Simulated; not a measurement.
Mg4Zn2: results and run times by method

Mg4Zn2 has 6 atoms, and is taken here with a charge of +1 and with spin multiplicity 2. A run at the CCSD(T)/def2-SVP level (134 basis functions) finished in 1.8 min, on 4 threads of an Intel Xeon 6975P-C (Granite Rapids), building on an earlier run. Every run below took under five minutes.

Neighbour distances: Zn–Zn 2.49 Å, Mg–Zn 2.75 to 2.80 Å, Mg–Mg 3.02 to 3.24 Å. Single points, run with an electronic-structure code. Settings: unrestricted; no search from other starts. Each run used 4 threads of an Intel Xeon 6975P-C (Granite Rapids).

Method   Basis                      Energy (hartree)  Correlation energy (hartree)  Wall time  Notes
PBE      def2-TZVP (224 functions)  −4357.91832       –                             5.5 s      started from an earlier run; also forces
r²SCAN   def2-TZVP (224 functions)  −4358.78930       –                             14 s       started from an earlier run
HF       STO-3G (72 functions)      −4303.09735       –                             13 s
BHLYP    def2-TZVP (224 functions)  −4358.82403       –                             11 s       started from an earlier run
HSE06    def2-TZVP (224 functions)  −4357.98925       –                             12 s       started from an earlier run
PBE0     def2-TZVP (224 functions)  −4358.01187       –                             9.5 s      started from an earlier run
B2PLYP   def2-TZVP (224 functions)  −4358.04550       –                             15 s       22 frozen orbitals; started from an earlier run
MP2      def2-TZVP (224 functions)  −4355.46281       −1.62063                      16 s       22 frozen orbitals; started from an earlier run
CCSD(T)  def2-SVP (134 functions)   −4353.83817       −0.76463                      1.8 min    22 frozen orbitals; started from an earlier run

No ratio to PBE/def2-TZVP is drawn for the higher levels, since the runs differ in settings. ⟨S²⟩ of the unrestricted determinant reaches 4.34, against 0.75 for a pure spin state.

The CCSD(T)/def2-SVP run was launched with:
    dft run in.yaml --threads 4 --pin off --events-out ev --progress --plain --max-ram 4787MiB

Each time is the wall time of a single run on a shared host, where other jobs can slow it. The program was a development build of December 2026, and later builds may differ in speed. The results hold for the settings shown, and need not be converged.
